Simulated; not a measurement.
# Timings for Os3Pd: PBE and r²SCAN

The system is a crystal of composition Os3Pd. A run at the r²SCAN level (4 atoms, 14×14×6 k mesh) took 34 s, on 1 thread of an Arm Neoverse V1. Every run below took under five minutes.

Cell: 4 atoms, space group P4/mmm, edges of 2.718, 2.718 and 7.867 Å, angles of 90°, 14.53 Å³ per atom. Single points with forces and stress, run with an electronic-structure code. Settings: a 14×14×6 k mesh; no spin polarisation. Each one ran with 1 thread of an Arm Neoverse V1.
- PBE (plane waves to 420 eV with PAW; also bands on a path, DOS, Bader charges, populations and fields on a grid): 69 s; no gap, pressure 0.0 GPa, largest force 0.000 eV/Å
- r²SCAN (plane waves to 500 eV with PAW): 34 s; no gap, pressure −6.9 GPa, largest force 0.136 eV/Å

No ratio is drawn from the two times, since the runs differ in settings.

The r²SCAN run was launched with `dft run input.yaml --threads 1 --pin off --max-ram 2560MiB --backend cpu --events-out ev --progress --plain --runs-dir out`.

Times are wall-clock times, each measured once on a shared host, where other jobs can slow it. The program was a development build of December 2026, and later builds may differ in speed. Results belong to these settings; their convergence is not shown here.
